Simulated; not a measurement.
# The cost of calculations on La2Sb

The system is a crystal of composition La2Sb. A run at the r²SCAN level (6 atoms, 8×8×4 k mesh) needed 77 s, on 1 thread of an Arm Neoverse V2.

Cell: 6 atoms, space group P4/nmm, edges of 4.679, 4.679 and 9.136 Å, angles of 90°, 33.34 Å³ per atom. Single points with forces and stress, run with an electronic-structure code. Settings: an 8×8×4 k mesh; no spin polarisation. Each run used 1 thread of an Arm Neoverse V2.

| Method | Basis | Gap (eV) | Pressure (GPa) | Largest force (eV/Å) | Wall time | Notes |
| --- | --- | --- | --- | --- | --- | --- |
| PBE | PAW, 420 eV | none | 0.0 | 0.001 | 2.2 min | also bands on a path, DOS, Bader charges and populations |
| r²SCAN | PAW, 500 eV | none | 0.3 | 0.025 | 77 s |  |

No ratio is drawn from the two times, since the runs differ in settings.

The r²SCAN run was launched with `dft run input.yaml --threads 1 --pin off --max-ram 2560MiB --backend cpu --events-out ev --progress --plain --runs-dir out`.

Each time is the wall time of a single run on a host shared with other jobs, which makes it rough. The times of the program are those of a development build of December 2026. The results hold for the settings shown, and need not be converged.
